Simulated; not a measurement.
As5 at 6 levels of theory: results, times and hardware

As5 has 5 atoms, and is taken here as neutral and with spin multiplicity 2. A run at the RPA@PBE/def2-TZVP level (240 basis functions) finished in 6.5 s, on 4 threads of an Intel Xeon 6975P-C (Granite Rapids), building on an earlier run. Every run below took under a minute.

Neighbour distances: As–As 2.42 to 2.49 Å. Single points, run with an electronic-structure code. Settings: def2-TZVP (240 functions); unrestricted; no search from other starts; started from an earlier run. Each run used 4 threads of an Intel Xeon 6975P-C (Granite Rapids).

Method     Energy (hartree)  Correlation energy (hartree)  Dipole (D)  Wall time  Notes
PBE-D4     −11177.84930      –                             0.55        3.8 s      also forces
revPBE-D4  −11178.64070      –                             –           3.5 s
r²SCAN-D4  −11179.45433      –                             –           8.5 s
PBE0-D4    −11178.15286      –                             –           10 s
MP2        −11172.37124      −1.28203                      –           17 s       45 frozen orbitals
RPA@PBE    −11172.84209      −1.86214                      –           6.5 s      45 frozen orbitals

No ratio to PBE-D4 is drawn for the higher levels, since the runs differ in settings.

The RPA@PBE run was launched with:
    dft run in.yaml --threads 4 --pin off --events-out ev --progress --plain --max-ram 4787MiB

Each time is the wall time of a single run on a shared host, where other jobs can slow it. The program was a development build of December 2026, and later builds may differ in speed. The results hold for the settings shown, and need not be converged.
